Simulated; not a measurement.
# What BLYP and CCSD(T) cost for C3H6AlNO

C3H6AlNO has 12 atoms, and is taken here as neutral and with spin multiplicity 1. A run at the CCSD(T)/def2-TZVPP level (281 basis functions) needed 4.7 min, on 4 threads of an Arm Neoverse V1. Every run below took under five minutes.

Neighbour distances include: Al–O 1.72 Å, Al–N 1.74 Å, Al–C 1.94 to 2.27 Å, C–O 1.45 Å. Single points, run with an electronic-structure code. Each one ran with 4 threads of an Arm Neoverse V1.

| Method | Basis | Energy (hartree) | Correlation energy (hartree) | HOMO–LUMO gap (eV) | Dipole (D) | Wall time | Notes |
| --- | --- | --- | --- | --- | --- | --- | --- |
| BLYP-D4 | def2-TZVPP (281 functions) | −490.40741 | – | 3.08 | – | 2.6 s |  |
| revPBE-D4 | def2-TZVPP (281 functions) | −490.36110 | – | 3.09 | – | 2.3 s |  |
| B97M-V | def2-TZVPP (281 functions) | −490.37746 | – | 3.74 | – | 12 s |  |
| r²SCAN-D4 | def2-TZVPP (281 functions) | −490.30104 | – | 3.52 | 2.61 | 6.0 s | also forces |
| HSE06-D4 | def2-TZVPP (281 functions) | −490.04810 | – | 4.70 | – | 4.0 s |  |
| PBE0-D4 | def2-TZVPP (281 functions) | −490.06752 | – | 5.49 | – | 3.8 s |  |
| ωB97X-V | def2-TZVPP (281 functions) | −490.34635 | – | 10.20 | – | 9.5 s |  |
| B2PLYP | def2-TZVPP (281 functions) | −490.15278 | – | – | – | 7.5 s | 10 frozen orbitals |
| MP2 | def2-QZVPP (535 functions) | −489.54520 | −1.06973 | – | – | 32 s | 10 frozen orbitals |
| RPA@PBE | def2-TZVPP (281 functions) | −489.99863 | −1.60826 | – | – | 10 s | 10 frozen orbitals |
| CCSD(T) | def2-TZVPP (281 functions) | −489.53482 | −1.07795 | – | – | 4.7 min | 10 frozen orbitals |

At the same numerical settings on the same kind of machine, B2PLYP/def2-TZVPP took about 2.9 times as long as BLYP-D4/def2-TZVPP, RPA@PBE/def2-TZVPP about 3.9 times and CCSD(T)/def2-TZVPP about 110 times. No ratio to BLYP-D4/def2-TZVPP is drawn for r²SCAN-D4/def2-TZVPP or MP2/def2-QZVPP, since the runs differ in settings.

The CCSD(T)/def2-TZVPP run was launched with `dft run in.yaml --threads 4 --pin off --events-out ev --progress --plain --max-ram 10444MiB`.

Each time is the wall time of a single run on a host shared with other jobs, which makes it rough. The program was a development build of December 2026, and later builds may differ in speed. Unless noted, its times include a search for a lower state from other starts. The results hold for the settings shown, and need not be converged.
